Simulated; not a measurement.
How long does r²SCAN take for TiCr3?

The system is a crystal of composition TiCr3. A run at the r²SCAN level (4 atoms, 4×4×4 k mesh) took 24 s, on 1 thread of a virtual AMD Turin (Zen 5). Every run below took under a minute.

Starting cell: 4 atoms, space group Pm-3m, edges of 3.741 Å, angles of 90°, 13.09 Å³ per atom. Relaxation of cell and atoms, computed with an electronic-structure code. Further output: populations. Settings: plane waves to 420 eV with PAW; a 12×12×12 k mesh; spin-polarised. PBE took 43 s on 1 thread of an Intel Xeon 6975P-C (Granite Rapids). Result: relaxed volume 13.12 Å³/atom, no gap, net moment 1.35 μB.

Another cell: 4 atoms, space group Pm-3m, edges of 4.228 Å, angles of 90°, 18.89 Å³ per atom. Single point with forces, stress and populations, run with an electronic-structure code. Settings: plane waves to 500 eV with PAW; a 4×4×4 k mesh; spin-polarised. r²SCAN took 24 s on 1 thread of a virtual AMD Turin (Zen 5). Result: no gap, pressure −10.9 GPa, net moment 9.75 μB.

The r²SCAN run was launched with:
    dft run input.yaml --threads 1 --pin off --max-ram 2560MiB --backend cpu --events-out ev --progress --plain --runs-dir out

Times are wall-clock times, each measured once on a host shared with other jobs, which makes it rough. The program was a development build of December 2026, and later builds may differ in speed. With spin, its times can include a search for a lower state. Some runs may not have reached the lowest state. The results hold for the settings shown, and need not be converged.
